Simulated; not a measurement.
# AlNSO at 2 levels of theory: results, times and hardware

AlNSO (SMILES [O-][Al+][N]=S) has 4 atoms, and is taken here as neutral and with spin multiplicity 1. A run at the r²SCAN-D4/def2-SVP level (64 basis functions) finished in 3.3 s, on 1 thread of an Arm Neoverse V2.

Neighbour distances: N–S 1.55 Å, Al–O 1.57 Å, Al–N 1.77 Å. Single points, run with an electronic-structure code. Each run used 1 thread of an Arm Neoverse V2.

| Method | Basis | Energy (hartree) | Wall time | Notes |
| --- | --- | --- | --- | --- |
| r²SCAN-D4 | def2-SVP (64 functions) | −770.09289 | 3.3 s | no search from other starts |
| HF | STO-3G (28 functions) | −759.60477 | 0.30 s |  |

No cost ratio is given, since the runs differ in settings.

The r²SCAN-D4/def2-SVP run was launched with `dft run input.yaml --threads 1 --pin off --max-ram 2610MiB --events-out events.jsonl --progress --plain --runs-dir runs`.

Times are wall-clock times, each measured once on a host shared with other jobs, which makes it rough. The times of the program are those of a development build of December 2026. Unless noted, its times include a search for a lower state from other starts. Results belong to these settings; their convergence is not shown here.
